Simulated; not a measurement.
# The cost of calculations on SrMg2

The system is a crystal of composition SrMg2. A run at the r²SCAN level (3 atoms, 12×12×10 k mesh) needed 6.5 s, on 1 thread of an AMD EPYC 9R45 (Zen 5).

Cell: 3 atoms, space group P6/mmm, edges of 5.442, 5.442 and 3.842 Å, angles of 90°, 90° and 120°, 32.85 Å³ per atom. Single points with forces and stress, computed with an electronic-structure code. Settings: a 12×12×10 k mesh; no spin polarisation. Each run used 1 thread of an AMD EPYC 9R45 (Zen 5).

| Method | Basis | Gap (eV) | Pressure (GPa) | Wall time | Notes |
| --- | --- | --- | --- | --- | --- |
| PBE | PAW, 420 eV | none | 0.0 | 14 s | also bands on a path, DOS, Bader charges, populations and fields on a grid |
| r²SCAN | PAW, 500 eV | none | 0.1 | 6.5 s |  |

No ratio is drawn from the two times, since the runs differ in settings.

The r²SCAN run was launched with `dft run input.yaml --threads 1 --pin off --max-ram 2560MiB --backend cpu --events-out ev --progress --plain --runs-dir out`.

Times are wall-clock times, each measured once on a shared host, where other jobs can slow it. The times of the program are those of a development build of December 2026. The results hold for the settings shown, and need not be converged.
